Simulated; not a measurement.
# Timings for Zr36TeS71: PBEsol and HSE06

The system is a slab of composition Zr36TeS71. A run at the HSE06 level (108 atoms, 1×1×1 k mesh) finished in 5.3 min, on one NVIDIA GB300 GPU and 8 threads of an Arm Neoverse V2. Every run below took under ten minutes.

Cell: 108 atoms, edges of 21.797, 21.797 and 18.000 Å, angles of 90°, 90° and 120°. Single point with forces, populations and analysis of states, computed with an electronic-structure code. Settings: plane waves to 420 eV with PAW; a 1×1×1 k mesh; no spin polarisation. HSE06 took 5.3 min on one NVIDIA GB300 GPU and 8 threads of an Arm Neoverse V2. Result: gap 1.73 eV, largest force 0.120 eV/Å.

Starting cell: 108 atoms, edges of 21.797, 21.797 and 18.000 Å, angles of 90°, 90° and 120°. Its atoms' positions may differ from those above. Relaxation of the atoms, run with an electronic-structure code. Further output: populations. Settings: plane waves to 420 eV with PAW; a 1×1×1 k mesh; no spin polarisation. PBEsol took 28 s on one NVIDIA GB300 GPU and 8 threads of an Arm Neoverse V2. Result: gap 0.91 eV.

The HSE06 run was launched with `dft run in.yaml --threads 8 --pin off --max-ram 118750MiB --runs-dir r --events-out ev --progress --plain --backend cuda --devices 0,`.

Each time is the wall time of a single run on a shared host, where other jobs can slow it. Other jobs may have used the GPU too. The times of the program are those of a development build of December 2026. Gaps lie between the cell's highest filled and lowest empty level on the k mesh. The results hold for the settings shown, and need not be converged.
